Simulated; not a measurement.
# The cost of calculations on Al2H2SeO

Al2H2SeO (SMILES [Al][O][AlH][SeH]) has 6 atoms, and is taken here as neutral and with spin multiplicity 1. A run at the CCSD(T)/def2-TZVP level (165 basis functions) finished in 34 s, on 2 threads of an Arm Neoverse V2.

Neighbour distances: Al–Se 2.33 Å, Al–O 1.70 to 1.72 Å, Se–H 1.47 Å, Al–H 1.57 Å. Single points, run with an electronic-structure code. Hardware for each run: 2 threads of an Arm Neoverse V2.

| Method | Basis | Energy (hartree) | Correlation energy (hartree) | HOMO–LUMO gap (eV) | Dipole (D) | Wall time | Notes |
| --- | --- | --- | --- | --- | --- | --- | --- |
| PBE0 | def2-TZVPD (201 functions) | −2962.43647 | – | 5.55 | 0.84 | 7.2 s | also forces |
| CCSD(T) | def2-TZVP (165 functions) | −2960.59322 | −0.67858 | – | – | 34 s | 20 frozen orbitals |

No cost ratio is given, since the runs differ in settings.

Another geometry was used too. Neighbour distances: Al–Se 2.31 Å, Al–O 1.68 Å, Se–H 1.44 Å, Al–H 1.52 Å. Single point, computed with an electronic-structure code. Settings: def2-SVP (92 functions); no search from other starts. r²SCAN-D4 took 1.5 s on 2 threads of an Arm Neoverse V2. Result: energy −2962.37363 hartree.

The CCSD(T)/def2-TZVP run was launched with `dft run input.yaml --threads 2 --pin off --max-ram 4350MiB --events-out events.jsonl --progress --plain --runs-dir runs`.

Each time is the wall time of a single run on a host shared with other jobs, which makes it rough. The program was a development build of December 2026, and later builds may differ in speed. Unless noted, its times include a search for a lower state from other starts. The results hold for the settings shown, and need not be converged.
